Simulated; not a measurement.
# C3H8BFO2: results and run times by method

C3H8BFO2 (SMILES CCOB(F)OC) has 15 atoms, and is taken here as neutral and with spin multiplicity 1. A run at the CCSD(T)/def2-SVP level (138 basis functions) finished in 32 s, on 4 threads of an Arm Neoverse V1. Every run below took under a minute.

Neighbour distances include: C–O 1.41 Å, B–F 1.33 Å, B–O 1.35 Å, C–C 1.51 Å. Single points, computed with an electronic-structure code. Each run used 4 threads of an Arm Neoverse V1.

| Method | Basis | Energy (hartree) | Correlation energy (hartree) | Wall time | Notes |
| --- | --- | --- | --- | --- | --- |
| MP2 | def2-TZVPP (329 functions) | −393.77073 | −1.33009 | 7.8 s | 7 frozen orbitals |
| CCSD(T) | def2-SVP (138 functions) | −393.11481 | −1.13769 | 32 s | 7 frozen orbitals |

No ratio is drawn from the two times, since the runs differ in settings.

Another geometry was used too. Neighbour distances include: C–O 1.41 to 1.42 Å, B–F 1.34 Å, B–O 1.34 to 1.35 Å, C–C 1.52 Å. Single point, run with an electronic-structure code. Settings: def2-SVP (138 functions); no search from other starts. r²SCAN-D4 took 1.7 s on 4 threads of an Arm Neoverse V1. Result: energy −393.92387 hartree.

The CCSD(T)/def2-SVP run was launched with `dft run input.yaml --threads 4 --pin off --max-ram 7830MiB --events-out events.jsonl --progress --plain --runs-dir runs`.

Times are wall-clock times, each measured once on a shared host, where other jobs can slow it. The program was a development build of December 2026, and later builds may differ in speed. Unless noted, its times include a search for a lower state from other starts. Results belong to these settings; their convergence is not shown here.
